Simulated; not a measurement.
GaGeSiH at 2 levels of theory: results, times and hardware

GaGeSiH has 4 atoms, and is taken here as neutral and with spin multiplicity 1. A run at the CCSD(T)/cc-pVDZ level (77 basis functions) finished in 61 s, on 1 thread of an Intel Xeon at 2.5 GHz. Every run below took under five minutes.

Neighbour distances: Ga–Ge 2.42 Å, Ga–Si 2.40 Å, Si–H 1.53 Å. Single points, computed with an electronic-structure code. Settings: cc-pVDZ (77 functions). Each run used 1 thread of an Intel Xeon at 2.5 GHz.

Method   Energy (hartree)  Correlation energy (hartree)  Wall time  Notes
HF       −4287.98654       –                             3.2 min    unrestricted
CCSD(T)  −4288.21796       −0.26712                      61 s       33 frozen orbitals

No ratio is drawn from the two times, since the runs differ in settings. ⟨S²⟩ of the unrestricted determinant reaches 2.06, against 0.00 for a pure spin state. The T1 diagnostic reaches 0.053, so coupled cluster is less dependable here than usual. A busy host probably lengthened the runs of HF and CCSD(T).

The CCSD(T) run was launched with:
    dft run in.yaml --threads 1 --pin off --events-out ev --progress --plain --max-ram 2393MiB

Times are wall-clock times, each measured once on a shared host, where other jobs can slow it. The program was a development build of December 2026, and later builds may differ in speed. Unless noted, its times include a search for a lower state from other starts. The results hold for the settings shown, and need not be converged.
